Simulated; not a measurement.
What PBE and HSE06 cost for SnGe3

The system is a crystal of composition SnGe3. A run at the HSE06 level (4 atoms, 4×4×4 k mesh) took 34 s, on 4 threads of an Arm Neoverse V2. Every run below took under five minutes.

Cell: 4 atoms, space group R3m, edges of 7.229 Å, angles of 33.7°, 25.90 Å³ per atom. Single points with forces and stress, run with an electronic-structure code. Settings: no spin polarisation.

Method  Basis        k mesh  Gap (eV)  Pressure (GPa)  Largest force (eV/Å)  Wall time  Hardware                    Notes
PBE     PAW, 420 eV  8×8×8   none      2.3             0.041                 20 s       2 threads, Arm Neoverse V1  also bands on a path
r²SCAN  PAW, 500 eV  6×6×6   none      0.0             0.004                 27 s       2 threads, Arm Neoverse N1
HSE06   PAW, 420 eV  4×4×4   none      0.2             0.106                 34 s       4 threads, Arm Neoverse V2

No ratio to PBE is drawn for r²SCAN or HSE06, since the runs differ in hardware and settings.

Starting cell: 4 atoms, space group R3m, edges of 7.333 Å, angles of 33.7°, 27.00 Å³ per atom. Relaxation of cell and atoms, computed with an electronic-structure code. Settings: plane waves to 500 eV with PAW; a 6×6×6 k mesh; no spin polarisation. r²SCAN took 83 s on 2 threads of an Arm Neoverse V1. Result: relaxed volume 25.90 Å³/atom, no gap.

The HSE06 run was launched with:
    dft run input.yaml --threads 4 --pin off --max-ram 3686MiB --backend cpu --events-out ev --progress --plain --runs-dir out

Times are wall-clock times, each measured once on a host shared with other jobs, which makes it rough. The program was a development build of December 2026, and later builds may differ in speed. Results belong to these settings; their convergence is not shown here.
